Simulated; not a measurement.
# Timings for CH2FLiSi: HF and r²SCAN

CH2FLiSi has 6 atoms, and is taken here as neutral and with spin multiplicity 1. A run at the r²SCAN-D4/def2-SVP level (65 basis functions) took 4.5 s, on 1 thread of an Intel Xeon at 2.5 GHz (Skylake/Cascade Lake). Every run below took under ten seconds.

Neighbour distances include: Si–F 1.66 Å, Si–C 1.74 Å, Li–Si 2.93 Å, Li–C 1.90 Å. Single points, computed with an electronic-structure code. Hardware for each run: 1 thread of an Intel Xeon at 2.5 GHz (Skylake/Cascade Lake).
- r²SCAN-D4 (def2-SVP, 65 functions; no search from other starts): 4.5 s; energy −435.84531 hartree
- HF (STO-3G, 26 functions): 0.76 s; energy −429.43410 hartree

No cost ratio is given, since the runs differ in settings.

The r²SCAN-D4/def2-SVP run was launched with `dft run input.yaml --threads 1 --pin off --max-ram 2610MiB --events-out events.jsonl --progress --plain --runs-dir runs`.

Times are wall-clock times, each measured once on a shared host, where other jobs can slow it. The times of the program are those of a development build of December 2026. Unless noted, its times include a search for a lower state from other starts. The results hold for the settings shown, and need not be converged.
